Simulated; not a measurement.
What PBE and PBE0 cost for CH2AlClF

CH2AlClF has 6 atoms, and is taken here with a charge of +1 and with spin multiplicity 1. A run at the PBE0/def2-TZVPD level (184 basis functions) took 6.6 s, on 1 thread of an Intel Xeon Platinum 8259CL (Cascade Lake). Every run below took under a minute.

Neighbour distances: Al–Cl 2.09 Å, Al–F 1.66 Å, Al–C 1.91 Å, C–H 1.10 Å. Single point, computed with an electronic-structure code. Settings: def2-TZVPD (184 functions). PBE0 took 6.6 s on 1 thread of an Intel Xeon Platinum 8259CL (Cascade Lake). Result: energy −841.17223 hartree.

Neighbour distances at the start: Al–Cl 2.23 Å, Al–F 1.81 Å, Al–C 2.10 Å, C–H 1.06 Å. Geometry optimisation, computed with an electronic-structure code. Settings: def2-SVP (74 functions). PBE-D4 took 17 s on 2 threads of an Intel Xeon Platinum 8488C (Sapphire Rapids). Result: energy −840.74659 hartree.

The PBE0/def2-TZVPD run was launched with:
    dft run input.yaml --threads 1 --pin off --max-ram 2610MiB --events-out events.jsonl --progress --plain --runs-dir runs

Times are wall-clock times, each measured once on a shared host, where other jobs can slow it. The times of the program are those of a development build of December 2026. Unless noted, its times include a search for a lower state from other starts. The results hold for the settings shown, and need not be converged.
